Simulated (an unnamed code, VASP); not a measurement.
# How long does r²SCAN take for VF2?

The system is a crystal of composition VF2. A run at the r²SCAN level (12 atoms, 4×6×2 k mesh) finished in 29 min in VASP, with 1 MPI rank on an Intel Xeon.

Starting cell: 6 atoms, space group P2/m, edges of 4.719, 3.036 and 4.836 Å, angles of 90°, 91.8° and 90°, 11.54 Å³ per atom. Relaxation of cell and atoms, computed with the unnamed code. Further output: DOS, Bader charges, populations and fields on a grid. Settings: plane waves to 420 eV with PAW; a 4×6×4 k mesh; noncollinear spin; started from an earlier run; PBEsol. Result: relaxed volume 12.11 Å³/atom, gap 0.58 eV.

Another cell: 12 atoms, space group P2/m, edges of 4.851, 3.121 and 9.941 Å, angles of 90°, 91.8° and 90°, 12.54 Å³ per atom. Single point with forces, stress, populations and fields on a grid, run with VASP 6.6.1. Settings: plane waves to 660 eV with PAW (F, V_sv); a 4×6×2 k mesh; spin-polarised. r²SCAN took 29 min with 1 MPI rank on an Intel Xeon. Result: gap 1.02 eV, pressure 0.8 GPa, largest force 2.079 eV/Å, net moment 12.00 μB.

The forces show that the atoms are well away from equilibrium. The time of r²SCAN includes a first step with PBE, which took 10 min.

Each step of the r²SCAN run was launched with `mpirun -np 1 vasp_std > vasp.out`.

Times are wall-clock times, each measured once on a host shared with other jobs, which makes it rough. Gaps are read on the k mesh, which can miss the band edges. Results belong to these settings; their convergence is not shown here.
